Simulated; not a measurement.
# The cost of calculations on C2H7FGaN

C2H7FGaN (SMILES [CH3][Ga]([NH2])[CH2]F) has 12 atoms, and is taken here as neutral and with spin multiplicity 1. A run at the CCSD(T)/def2-TZVPP level (270 basis functions) needed 6.1 min, on 4 threads of an Arm Neoverse V2. Every run below took under ten minutes.

Neighbour distances include: Ga–N 1.82 Å, Ga–C 1.96 to 1.99 Å, C–F 1.40 Å, N–H 1.01 Å. Single points, run with an electronic-structure code. Hardware for each run: 4 threads of an Arm Neoverse V2.

| Method | Basis | Energy (hartree) | Correlation energy (hartree) | HOMO–LUMO gap (eV) | Dipole (D) | Wall time | Notes |
| --- | --- | --- | --- | --- | --- | --- | --- |
| PBE-D4 | def2-TZVPP (270 functions) | −2159.42943 | – | 5.03 | 2.10 | 2.9 s | also forces |
| r²SCAN-D4 | def2-TZVPP (270 functions) | −2159.85811 | – | 5.60 | 2.13 | 5.5 s | also forces |
| PBE0-D4 | def2-TZVPP (270 functions) | −2159.48366 | – | 7.20 | – | 3.9 s |  |
| ωB97M-V | def2-TZVPP (270 functions) | −2159.78972 | – | 11.27 | 2.14 | 14 s | also forces |
| ωB97X-V | def2-TZVPP (270 functions) | −2159.73852 | – | 11.61 | – | 9.0 s |  |
| B2PLYP | def2-TZVPP (270 functions) | −2159.45210 | – | – | – | 7.0 s | 13 frozen orbitals |
| MP2 | def2-QZVPP (527 functions) | −2158.46715 | −1.35860 | – | – | 32 s | 13 frozen orbitals |
| CCSD(T) | def2-TZVPP (270 functions) | −2158.17281 | −1.11565 | – | – | 6.1 min | 13 frozen orbitals |

At the same numerical settings on the same kind of machine, r²SCAN-D4/def2-TZVPP took about 1.9 times as long as PBE-D4/def2-TZVPP, and ωB97M-V/def2-TZVPP about 4.9 times. No ratio to PBE-D4/def2-TZVPP is drawn for the other higher levels, since the runs differ in settings.

The CCSD(T)/def2-TZVPP run was launched with `dft run in.yaml --threads 4 --pin off --events-out ev --progress --plain --max-ram 10444MiB`.

Times are wall-clock times, each measured once on a host shared with other jobs, which makes it rough. The program was a development build of December 2026, and later builds may differ in speed. Unless noted, its times include a search for a lower state from other starts. Results belong to these settings; their convergence is not shown here.
